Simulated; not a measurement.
# What r²SCAN and CCSD(T) cost for C2BeS2

C2BeS2 has 5 atoms, and is taken here as neutral and with spin multiplicity 1. A run at the CCSD(T)/def2-TZVPP level (165 basis functions) finished in 54 s, on 2 threads of an Arm Neoverse N1. Every run below took under a minute.

Neighbour distances: C–S 1.72 Å, Be–S 1.99 Å, C–C 1.24 Å, Be–C 1.77 Å. Single points, run with an electronic-structure code. Each one ran with 2 threads of an Arm Neoverse N1.

| Method | Basis | Energy (hartree) | Correlation energy (hartree) | HOMO–LUMO gap (eV) | Dipole (D) | Wall time | Notes |
| --- | --- | --- | --- | --- | --- | --- | --- |
| PBE0 | def2-TZVPD (188 functions) | −886.95571 | – | 3.94 | 1.26 | 8.7 s | also forces |
| CCSD(T) | def2-TZVPP (165 functions) | −886.20142 | −0.77802 | – | – | 54 s | 12 frozen orbitals |

No cost ratio is given, since the runs differ in settings.

Another geometry was used too. Neighbour distances: C–S 1.68 Å, Be–S 2.03 Å, C–C 1.23 Å, Be–C 2.01 Å. Single point, run with an electronic-structure code. Settings: def2-SVP (73 functions); no search from other starts. r²SCAN-D4 took 2.1 s on 2 threads of an Arm Neoverse N1. Result: energy −886.84899 hartree.

The CCSD(T)/def2-TZVPP run was launched with `dft run input.yaml --threads 2 --pin off --max-ram 4350MiB --events-out events.jsonl --progress --plain --runs-dir runs`.

Times are wall-clock times, each measured once on a shared host, where other jobs can slow it. The times of the program are those of a development build of December 2026. Unless noted, its times include a search for a lower state from other starts. Results belong to these settings; their convergence is not shown here.
